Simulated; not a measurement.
C7H17InO: results and run times by method

C7H17InO has 26 atoms, and is taken here with a charge of −1 and with spin multiplicity 2. A run at the PBE0-D4/def2-TZVP level (400 basis functions) finished in 72 s, on 4 threads of an Arm Neoverse V1. Every run below took under five minutes.

Neighbour distances include: In–O 2.03 Å, In–C 2.16 to 2.17 Å, C–O 1.40 Å, C–C 1.52 to 1.53 Å. Single points, run with an electronic-structure code. Settings: def2-TZVP (400 functions); unrestricted; no search from other starts; core potential. Each one ran with 4 threads of an Arm Neoverse V1.

Method   Energy (hartree)  Wall time  Notes
PBE-D4   −542.00712        21 s       started from an earlier run
LC-ωPBE  −542.27355        56 s       started from an earlier run
PBE0-D4  −542.05136        72 s

No ratio to PBE-D4 is drawn for LC-ωPBE or PBE0-D4, because of different settings or a start from an earlier run. The highest filled level lies above zero in at least one run, where the extra charge is then held only by the finite basis.

The PBE0-D4 run was launched with:
    dft run in.yaml --threads 4 --pin off --events-out ev --progress --plain --max-ram 6963MiB

Each time is the wall time of a single run on a shared host, where other jobs can slow it. The program was a development build of December 2026, and later builds may differ in speed. The results hold for the settings shown, and need not be converged.
